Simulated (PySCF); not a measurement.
C5H8Si at 2 levels of theory: results, times and hardware

C5H8Si (SMILES C#CC1(C)C[SiH2]1) has 14 atoms, and is taken here as neutral and with spin multiplicity 1. An NMR calculation at the PBE0/pcSseg-1 level (149 basis functions) finished in 25 s in PySCF, on 1 thread of an Arm Neoverse N1.

Neighbour distances: Si–C 1.86 to 1.89 Å, C–C 1.21 to 1.55 Å, Si–H 1.48 Å, C–H 1.07 to 1.10 Å. TDDFT calculation with polarisability, computed with PySCF 2.14.0 (with in-house routines). Settings: def2-SVPD (188 functions); density fitting; continuum solvent, water. CAM-B3LYP (6 singlets) took 42 s on 1 thread of an Arm Neoverse N1. Result: lowest singlet excitation 5.68 eV, HOMO–LUMO gap 8.68 eV.

The geometry is the same as above. NMR calculation, computed with PySCF 2.14.0 (with in-house routines). Settings: pcSseg-1 (149 functions); density fitting; continuum solvent, water. PBE0 took 25 s on 1 thread of an Arm Neoverse N1. Result: mean C shielding 143.5 ppm, mean H shielding 29.42 ppm, HOMO–LUMO gap 6.57 eV.

Each time is the wall time of a single run on a shared host, where other jobs can slow it. The results hold for the settings shown, and need not be converged.
